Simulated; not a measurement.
The cost of calculations on MgGa27As27

The system is a supercell of composition MgGa27As27 with a charge of +1 per cell. A run at the HSE06 level (55 atoms, 1×1×1 shifted k mesh) took 2.0 min, on one NVIDIA H100 GPU and 2 threads of an AMD EPYC 7R13 (Zen 3), building on an earlier run. Every run below took under five minutes.

Cell: 55 atoms, edges of 12.017 Å, angles of 60°, 22.31 Å³ per atom. Single points with forces, run with an electronic-structure code. Settings: spin-polarised; total moment held. Hardware for each run: one NVIDIA H100 GPU and 2 threads of an AMD EPYC 7R13 (Zen 3).

Method  Basis                         k mesh         Gap (eV)  Largest force (eV/Å)  Net moment (μB)  Wall time  Notes
r²SCAN  PAW (an earlier set), 500 eV  2×2×2 shifted  none      0.118                 1.00             11 s
HSE06   PAW (an earlier set), 420 eV  1×1×1 shifted  –         0.238                 –                2.0 min    started from an earlier run; also populations, field gradients and analysis of states

No ratio is drawn from the two times, since the runs differ in settings. At one k point in this cell, the results of HSE06 may be off.

Times are wall-clock times, each measured once on a host shared with other jobs, which makes it rough. Other jobs may have used the GPU too. The program was a development build of December 2026, and later builds may differ in speed. With spin, its times can include a search for a lower state. Results belong to these settings; their convergence is not shown here.
